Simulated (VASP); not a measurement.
# AlNi (P4mm) in VASP: further runs

Aim: see how the results for AlNi move with the level of theory and the settings. Levels: LDA, PBEsol, r2SCAN, sregTM v2. Tasks: optimise, phonons, elastic constants, xc cell.

All numbers are computed with VASP 6.6.1; they aren't measurements. Logs are shortened: lines on timing, memory, paths and dates and some standing lists are left out, and cuts for length are marked.

## 1. The structure

Symmetry: P4mm, No. 99, tetragonal system. Conventional cell: a = 2.881 Å, b = 2.881 Å, c = 2.924 Å, α = 90.00°, β = 90.00°, γ = 90.00°. Ni (site symmetry 4mm) has 8 Al at 2.48 to 2.53 Å as nearest neighbours. Around Al (site symmetry 4mm) lie 8 Ni at 2.48 to 2.53 Å.

## 2. Optimise, LDA, collinear spin, ferromagnetic start

Input file INCAR:

```
SYSTEM = AlNi
GGA = CA
ISPIN = 2
MAGMOM = 1 0
LORBIT = 11
ISMEAR = -1
SIGMA = 0.15
LWAVE = .FALSE.
LCHARG = .FALSE.
ISIF = 2
PREC = Normal
LASPH = .TRUE.
LREAL = .FALSE.
ALGO = Normal
EDIFF = 0.001
NELM = 200
GGA_COMPAT = .FALSE.
ENCUT = 400
LMAXMIX = 2
KPAR = 4
NBANDS = 10
ADDGRID = .FALSE.
```

Input file KPOINTS:

```
Automatic mesh
0
Gamma
  13 13 12
  0 0 0
```

Input file POSCAR:

```
AlNi
1.0
    2.8810000000      0.0000000000      0.0000000000
    0.0000000000      2.8810000000      0.0000000000
    0.0000000000      0.0000000000      2.9242150000
Ni Al
1 1
Direct
    0.5000000000      0.5000000000      0.5000000000
    0.0000000000      0.0000000000      0.0138840700
```

Potentials or basis: VASP PAW LDA potentials, release 64 (Ni, Al).

Run with:

```sh
> cat potpaw_LDA.64/Ni/POTCAR potpaw_LDA.64/Al/POTCAR > POTCAR
> mpirun -np 4 vasp_std > vasp.out
```

Run time: 9.3 min. Hardware: 4 MPI ranks of Intel Xeon 6975P-C (Granite Rapids), shared host.

## 3. Phonons, LDA, collinear spin, typed start

This run uses another cell than the first one, of 11.96 Å³/atom, 0.985 times its volume.

Input file INCAR:

```
SYSTEM = AlNi
PREC = Accurate
ENCUT = 520
EDIFF = 1E-8
ISMEAR = -1
SIGMA = 0.05
LREAL = .FALSE.
LASPH = .TRUE.
NELM = 150
ALGO = Fast
ISIF = 2
LWAVE = .FALSE.
LCHARG = .FALSE.
ISPIN = 2
MAGMOM = 1 0
LORBIT = 11
LMAXMIX = 4
GGA = CA
IBRION = 8
NSW = 1
```

Input file KPOINTS:

```
regular mesh
0
G
  7 7 7
  0 0 0
```

Input file POSCAR:

```
AlNi
1.0
    2.8810000000      0.0000000000      0.0000000000
    0.0000000000      2.8810000000      0.0000000000
    0.0000000000      0.0000000000      2.8810000000
Ni Al
1 1
Direct
    0.5000000000      0.5000000000      0.5000000000
    0.0000000000      0.0000000000      0.0000000000
```

Potentials or basis: VASP PAW LDA potentials, release 64 (Ni, Al).

Run with:

```sh
> cat potpaw_LDA.64/Ni/POTCAR potpaw_LDA.64/Al/POTCAR > POTCAR
> mpirun -np 1 vasp_std > vasp.out
```

OUTCAR:

```text
SYSTEM = AlNi
   PREC = Accurate
   ENCUT = 520
   EDIFF = 1E-8
   ISMEAR = -1
   LREAL = .FALSE.
   LASPH = .TRUE.
   NELM = 150
   ISIF = 2
   ISPIN = 2
   LORBIT = 11
   GGA = CA
   IBRION = 8
   NSW = 1

 ion  position               nearest neighbor table
   1  0.500  0.500  0.500-   2 2.50   2 2.50   2 2.50   2 2.50   2 2.50   2 2.50   2 2.50   2 2.50

   2  0.000  0.000  0.000-   1 2.50   1 2.50   1 2.50   1 2.50   1 2.50   1 2.50   1 2.50   1 2.50

  LATTYP: Found a simple cubic cell.
 ALAT       =     2.8810000000

  Lattice vectors:

 A1 = (   2.8810000000,   0.0000000000,   0.0000000000)
[... 844 lines left out ...]
      1.440500  1.440500  1.440500     0.562354    0.000000    0.000000
      0.000000  0.000000  0.000000    -0.826896    0.000000    0.000000
[... 21 lines left out ...]
   6 f/i=    0.011692 THz     0.073466 2PiTHz    0.390017 cm-1     0.048356 meV
             X         Y         Z           dx          dy          dz
      1.440500  1.440500  1.440500     0.000000    0.000000    0.826896
      0.000000  0.000000  0.000000     0.000000    0.000000    0.562354

--------------------------------------------------------------------------------------------------------

 ELASTIC MODULI CONTR FROM IONIC RELAXATION (kBar)
 Direction    XX          YY          ZZ          XY          YZ          ZX
 --------------------------------------------------------------------------------
 XX           0.0000      0.0000      0.0000      0.0000      0.0000      0.0000
 YY           0.0000      0.0000      0.0000      0.0000      0.0000      0.0000
 ZZ           0.0000      0.0000      0.0000      0.0000      0.0000      0.0000
 XY           0.0000      0.0000      0.0000      0.0000      0.0000      0.0000
 YZ           0.0000      0.0000      0.0000      0.0000      0.0000      0.0000
 ZX           0.0000      0.0000      0.0000      0.0000      0.0000      0.0000
 --------------------------------------------------------------------------------

 total charge

# of ion       s       p       d       tot
------------------------------------------
    1        0.481   0.513   8.501   9.495
    2        0.390   0.417   0.000   0.807
--------------------------------------------------
tot          0.870   0.930   8.501  10.301

 magnetization (x)

# of ion       s       p       d       tot
------------------------------------------
    1       -0.000  -0.000  -0.000  -0.000
    2        0.000   0.000   0.000   0.000
--------------------------------------------------
tot         -0.000  -0.000  -0.000  -0.000
```

Run time: 27 s. Hardware: 1 thread of Intel Xeon 6975P-C (Granite Rapids), shared host; peak memory 0.18 GiB.

Results:

* Net moment: 0.00 μB per cell
* Valence electrons inside the program's atomic spheres: Ni 9.49; Al 0.81
* Highest phonon frequency at Γ, LO-TO splitting left out: 278 cm⁻¹

Phonon frequencies in cm⁻¹ (negative: imaginary):
```
              q point        frequencies
(0.000, 0.000, 0.000)  0 0 0 278 278 278
```

Caveat: the atoms weren't relaxed first, which shifts response properties.

## 4. Elastic constants, PBEsol, collinear spin, typed start

This run uses another cell than the first one, of 11.96 Å³/atom, 0.985 times its volume.

Input file INCAR:

```
ALGO = Fast
EDIFF = 1E-8
ENCUT = 600
GGA = PS
IBRION = 6
ISIF = 3
ISMEAR = -1
ISPIN = 2
LASPH = T
LCHARG = T
LMAXMIX = 4
LORBIT = 11
LREAL = F
LWAVE = F
MAGMOM = 1 0
NELM = 150
NFREE = 2
NSW = 1
POTIM = 0.015
PREC = Accurate
SIGMA = 0.05
```

Input file KPOINTS:

```
k-points
0
Gamma
  7 7 7
```

POSCAR is that of step 3.

Potentials or basis: VASP PAW PBE potentials, release 64 (Ni, Al).

Run with:

```sh
> cat potpaw_PBE.64/Ni/POTCAR potpaw_PBE.64/Al/POTCAR > POTCAR
> mpirun -np 1 vasp_std > vasp.out
```

It took 3.4 min on 1 thread of Intel Xeon 6975P-C (Granite Rapids), shared host; peak memory 0.24 GiB.

The run converged. Its results:

```yaml
Net_moment: 0.00 μB per cell
Valence_electrons_inside_the_program's_atomic_spheres: Ni 9.48; Al 0.80
Elastic_constants_C11_C12_C44: 228, 125, 103 GPa
Voigt_bulk_modulus: 159 GPa
Highest_phonon_frequency_at_Γ_LO-TO_splitting_left_out: 291 cm⁻¹
```

Phonon frequencies in cm⁻¹ (negative: imaginary):
```tsv
q point	frequencies
(0.000, 0.000, 0.000)	0 0 0 291 291 291
```

Elastic tensor in Voigt notation (GPa, in the Cartesian axes of the cell as first typed):
```
228 125 125   0   0   0
125 228 125   0   0   0
125 125 228   0   0   0
  0   0   0 103   0   0
  0   0   0   0 103   0
  0   0   0   0   0 103
```

Clamped-ion elastic tensor (GPa):
```
228 125 125   0   0   0
125 228 125   0   0   0
125 125 228   0   0   0
  0   0   0 103   0   0
  0   0   0   0 103   0
  0   0   0   0   0 103
```

On the elastic constants: the cell is under a tension of 3.2 GPa (a pressure of −3.2 GPa), the mean of the first three numbers on OUTCAR's first "in kB" line. That line isn't among those quoted here. By the convention of its IBRION = 6 tables, VASP leaves the pressure out of the nine constants of the upper-left block (C11, C12, …, C33). The slopes of stress against strain, which give the moduli and decide stability, include it. So 3.2 GPa was taken from those nine, and the others, such as C44, are unchanged. That makes C11 228 GPa in place of 231, and the Voigt bulk modulus 159 GPa in place of 162.

Caveat: the cell is under stress, which shifts elastic constants; the PAW data sets were made with another functional, which shifts forces and pressure a little.

## 5. Xc cell, r2SCAN, collinear spin, ferromagnetic start

This run uses another cell than the first one, of 11.96 Å³/atom, 0.985 times its volume.

POSCAR is that of step 4.

Input file INCAR.step1:

```
SYSTEM = AlNi
  PREC = Accurate
  ENCUT = 600
  EDIFF = 1E-5
  ISMEAR = 1
  SIGMA = 0.1
  LREAL = .FALSE.
  LASPH = .TRUE.
  GGA_COMPAT = .FALSE.
  ALGO = Normal
  NELM = 150
  ISIF = 2
  LWAVE = .TRUE.
  LCHARG = .FALSE.
  ISPIN = 2
  MAGMOM = 1 0
  LORBIT = 11
  LMAXMIX = 4
  GGA = PE
  KPAR = 4
```

Input file INCAR.step2:

```
SYSTEM = AlNi
  PREC = Accurate
  ENCUT = 600
  EDIFF = 1E-7
  ISMEAR = 1
  SIGMA = 0.1
  LREAL = .FALSE.
  LASPH = .TRUE.
  GGA_COMPAT = .FALSE.
  ALGO = Normal
  NELM = 150
  ISIF = 3
  LWAVE = .FALSE.
  LCHARG = .FALSE.
  ISPIN = 2
  MAGMOM = 1 0
  LORBIT = 11
  LMAXMIX = 4
  METAGGA = R2SCAN
  LMIXTAU = .TRUE.
  IBRION = 2
  EDIFFG = -0.005
  NSW = 60
  ISTART = 1
  KPAR = 4
```

Input file INCAR.step3:

```
SYSTEM = AlNi
  PREC = Accurate
  ENCUT = 600
  EDIFF = 1E-7
  ISMEAR = 1
  SIGMA = 0.1
  LREAL = .FALSE.
  LASPH = .TRUE.
  GGA_COMPAT = .FALSE.
  ALGO = Normal
  NELM = 150
  ISIF = 3
  LWAVE = .FALSE.
  LCHARG = .FALSE.
  ISPIN = 2
  MAGMOM = 1 0
  LORBIT = 11
  LMAXMIX = 4
  METAGGA = R2SCAN
  LMIXTAU = .TRUE.
  IBRION = 2
  EDIFFG = -0.005
  NSW = 40
  KPAR = 4
```

Input file INCAR.step4:

```
SYSTEM = AlNi
  PREC = Accurate
  ENCUT = 600
  EDIFF = 1E-7
  ISMEAR = 1
  SIGMA = 0.1
  LREAL = .FALSE.
  LASPH = .TRUE.
  GGA_COMPAT = .FALSE.
  ALGO = Normal
  NELM = 150
  ISIF = 2
  LWAVE = .FALSE.
  LCHARG = .FALSE.
  ISPIN = 2
  MAGMOM = 1 0
  LORBIT = 11
  LMAXMIX = 4
  METAGGA = R2SCAN
  LMIXTAU = .TRUE.
  NBANDS = 18
  KPAR = 4
```

Input file KPOINTS:

```
k-points
0
Gamma
  9 9 9
```

Input file KPOINTS_OPT:

```
path GXMGRX,MR
8
line-mode
reciprocal
 0.0000000000  0.0000000000  0.0000000000  G
 0.0000000000  0.5000000000  0.0000000000  X

 0.0000000000  0.5000000000  0.0000000000  X
 0.5000000000  0.5000000000  0.0000000000  M

 0.5000000000  0.5000000000  0.0000000000  M
 0.0000000000  0.0000000000  0.0000000000  G

 0.0000000000  0.0000000000  0.0000000000  G
 0.5000000000  0.5000000000  0.5000000000  R

 0.5000000000  0.5000000000  0.5000000000  R
 0.0000000000  0.5000000000  0.0000000000  X

 0.5000000000  0.5000000000  0.0000000000  M
 0.5000000000  0.5000000000  0.5000000000  R
```

Potentials or basis: VASP PAW PBE potentials, release 64 (Ni, Al).

Run with:

```sh
> cat potpaw_PBE.64/Ni/POTCAR potpaw_PBE.64/Al/POTCAR > POTCAR
> cp INCAR.step1 INCAR
> cp POSCAR.step1 POSCAR
> mpirun -np 4 vasp_std > vasp.out
> cp INCAR.step2 INCAR
> mpirun -np 4 vasp_std > vasp.out
> cp CONTCAR POSCAR
> rm WAVECAR CHG
> cp INCAR.step3 INCAR
> mpirun -np 4 vasp_std > vasp.out
> cp CONTCAR POSCAR
> rm WAVECAR CHG
> cp INCAR.step4 INCAR
> mpirun -np 4 vasp_std > vasp.out
```

OUTCAR:

```text
SYSTEM = AlNi
   PREC = Accurate
   ENCUT = 600
   EDIFF = 1E-7
   ISMEAR = 1
   LREAL = .FALSE.
   LASPH = .TRUE.
   NELM = 150
   ISIF = 2
   ISPIN = 2
   LORBIT = 11
   METAGGA = R2SCAN

 ion  position               nearest neighbor table
   1  0.500  0.500  0.500-   2 2.48   2 2.48   2 2.48   2 2.48   2 2.48   2 2.48   2 2.48   2 2.48

   2  0.000  0.000  0.000-   1 2.48   1 2.48   1 2.48   1 2.48   1 2.48   1 2.48   1 2.48   1 2.48

  LATTYP: Found a simple cubic cell.
 ALAT       =     2.8609232578

  Lattice vectors:

 A1 = (   2.8609232578,   0.0000000000,   0.0000000000)
 A2 = (   0.0000000000,   2.8609232578,   0.0000000000)
 A3 = (   0.0000000000,   0.0000000000,   2.8609232578)

Analysis of symmetry for initial positions (statically):
=====================================================================
 Subroutine PRICEL returns:
 Original cell was already a primitive cell.

 Routine SETGRP: Setting up the symmetry group for a
 simple cubic supercell.

 Subroutine GETGRP returns: Found 48 space group operations
[... 712 lines left out ...]
      5       8.5067      1.00000
      6       8.5067      1.00000
[... 493 lines left out ...]
     17      34.3456      0.00000
     18      38.3981      0.00000

 [... further k-points ...]

------------------------ aborting loop because EDIFF is reached ----------------------------------------

  FORCE on cell =-STRESS in cart. coord.  units (eV):
  Direction    XX          YY          ZZ          XY          YZ          ZX
  --------------------------------------------------------------------------------------
  -------------------------------------------------------------------------------------
  Total       -0.0087508     -0.0087508     -0.0087508      0.0000000      0.0000000     -0.0000000
  in kB       -0.5987443     -0.5987443     -0.5987443      0.0000000      0.0000000     -0.0000000
  external PRESSURE =      -0.5987443 kB  Pullay stress =       0.0000000 kB

 VOLUME and BASIS-vectors are now :
 -----------------------------------------------------------------------------
  energy-cutoff  :      600.00
  volume of cell :       23.42
      direct lattice vectors                 reciprocal lattice vectors
     2.860923258  0.000000000  0.000000000     0.349537513  0.000000000  0.000000000
     0.000000000  2.860923258  0.000000000     0.000000000  0.349537513  0.000000000
     0.000000000  0.000000000  2.860923258     0.000000000  0.000000000  0.349537513

 POSITION                                       TOTAL-FORCE (eV/Angst)
 -----------------------------------------------------------------------------------
      1.43046      1.43046      1.43046         0.000000      0.000000      0.000000
      0.00000      0.00000      0.00000         0.000000      0.000000      0.000000
 -----------------------------------------------------------------------------------
    total drift:                                0.000000      0.000000     -0.000000

  FREE ENERGIE OF THE ION-ELECTRON SYSTEM (eV)
  ---------------------------------------------------
  free  energy   TOTEN  =       -20.0656478611 eV

  energy  without entropy=      -20.0662423988  energy(sigma->0) =      -20.06584604

 total charge

# of ion       s       p       d       tot
------------------------------------------
    1        0.496   0.561   8.492   9.549
    2        0.383   0.434   0.000   0.817
--------------------------------------------------
tot          0.879   0.996   8.492  10.366

 magnetization (x)

# of ion       s       p       d       tot
------------------------------------------
    1       -0.000   0.000  -0.000  -0.000
    2       -0.000   0.000   0.000  -0.000
--------------------------------------------------
tot         -0.000   0.000  -0.000  -0.000
```

OUTCAR.step2:

```text
SYSTEM = AlNi
   PREC = Accurate
   ENCUT = 600
   EDIFF = 1E-7
   ISMEAR = 1
   LREAL = .FALSE.
   LASPH = .TRUE.
   NELM = 150
   ISIF = 3
   ISPIN = 2
   LORBIT = 11
   METAGGA = R2SCAN
[... 1712 lines left out ...]

 total charge

# of ion       s       p       d       tot
------------------------------------------
    1        0.496   0.561   8.492   9.549
    2        0.383   0.434   0.000   0.817
--------------------------------------------------
tot          0.879   0.996   8.492  10.366

 magnetization (x)

# of ion       s       p       d       tot
------------------------------------------
    1       -0.000  -0.000   0.000  -0.000
    2        0.000  -0.000   0.000   0.000
--------------------------------------------------
tot         -0.000  -0.000   0.000  -0.000
```

Run time: 54 s. Hardware: 4 MPI ranks of Intel Xeon 6975P-C (Granite Rapids), shared host; peak memory 0.18 GiB.

Results:

```yaml
Free_energy: -20.0656 eV
Relaxed_volume: 11.71 Å³/atom
Relaxed_cell: a = 2.861 Å, b = 2.861 Å, c = 2.861 Å, α = 90.00°, β = 90.00°, γ = 90.00°
Space_group_after_relaxing_to_0.05_Å: Pm-3m (No. 221)
Pressure_after_relaxing: -0.1 GPa
Band_gap_along_the_path: none (metal or under the smearing width)
Net_moment: 0.00 μB per cell
Valence_electrons_inside_the_program's_atomic_spheres: Ni 9.55; Al 0.82
```

Step by step:
| step | energy change (eV) | largest force (eV/Å) | pressure (GPa) | volume (Å³) |
| --- | --- | --- | --- | --- |
| 1 | 0.0000 | 0.0000 | -3.56 | 23.91 |
| 2 | -0.0015 | 0.0000 | 3.28 | 23.01 |
| 3 | -0.0056 | 0.0000 | -0.01 | 23.42 |

Final structure:
```yaml
crystal:
  lattice:
    - [2.86092, 0.00000, 0.00000]
    - [0.00000, 2.86092, 0.00000]
    - [0.00000, 0.00000, 2.86092]
  atoms:
    - { symbol: Ni, position: [0.50000, 0.50000, 0.50000] }
    - { symbol: Al, position: [0.00000, 0.00000, 0.00000] }
```

Levels at the corners of the path, in eV from the Fermi level:
Spin up:
| point | band 4 | band 5 | band 6 | band 7 | band 8 | band 9 | band 10 | band 11 |
| --- | --- | --- | --- | --- | --- | --- | --- | --- |
| Γ | -1.70 | -1.70 | -1.70 | 5.95 | 5.95 | 5.95 | 8.43 | 8.43 |
| X | -2.44 | -2.44 | -1.60 | -0.70 | 8.63 | 10.63 | 10.63 | 11.79 |
| X | -2.44 | -2.44 | -1.60 | -0.70 | 8.63 | 10.63 | 10.63 | 11.79 |
| M | -3.20 | -2.27 | -2.27 | -1.10 | 1.58 | 2.76 | 13.49 | 15.95 |
| M | -3.20 | -2.27 | -2.27 | -1.10 | 1.58 | 2.76 | 13.49 | 15.95 |
| Γ | -1.70 | -1.70 | -1.70 | 5.95 | 5.95 | 5.95 | 8.43 | 8.43 |
| Γ | -1.70 | -1.70 | -1.70 | 5.95 | 5.95 | 5.95 | 8.43 | 8.43 |
| R | -1.07 | -1.07 | 1.98 | 1.98 | 1.98 | 4.63 | 4.68 | 4.68 |
| R | -1.07 | -1.07 | 1.98 | 1.98 | 1.98 | 4.63 | 4.68 | 4.68 |
| X | -2.44 | -2.44 | -1.60 | -0.70 | 8.63 | 10.63 | 10.63 | 11.79 |
| M | -3.20 | -2.27 | -2.27 | -1.10 | 1.58 | 2.76 | 13.49 | 15.95 |
| R | -1.07 | -1.07 | 1.98 | 1.98 | 1.98 | 4.63 | 4.68 | 4.68 |
Spin down:
```csv
point,band 4,band 5,band 6,band 7,band 8,band 9,band 10,band 11
Γ,-1.70,-1.70,-1.70,5.95,5.95,5.95,8.43,8.43
X,-2.44,-2.44,-1.60,-0.70,8.63,10.63,10.63,11.79
X,-2.44,-2.44,-1.60,-0.70,8.63,10.63,10.63,11.79
M,-3.20,-2.27,-2.27,-1.10,1.58,2.76,13.49,15.95
M,-3.20,-2.27,-2.27,-1.10,1.58,2.76,13.49,15.95
Γ,-1.70,-1.70,-1.70,5.95,5.95,5.95,8.43,8.43
Γ,-1.70,-1.70,-1.70,5.95,5.95,5.95,8.43,8.43
R,-1.07,-1.07,1.98,1.98,1.98,4.63,4.68,4.68
R,-1.07,-1.07,1.98,1.98,1.98,4.63,4.68,4.68
X,-2.44,-2.44,-1.60,-0.70,8.63,10.63,10.63,11.79
M,-3.20,-2.27,-2.27,-1.10,1.58,2.76,13.49,15.95
R,-1.07,-1.07,1.98,1.98,1.98,4.63,4.68,4.68
```

Caveat: the PAW data sets were made with another functional, which shifts forces and pressure a little.

(Continued in part 2 of 2.)
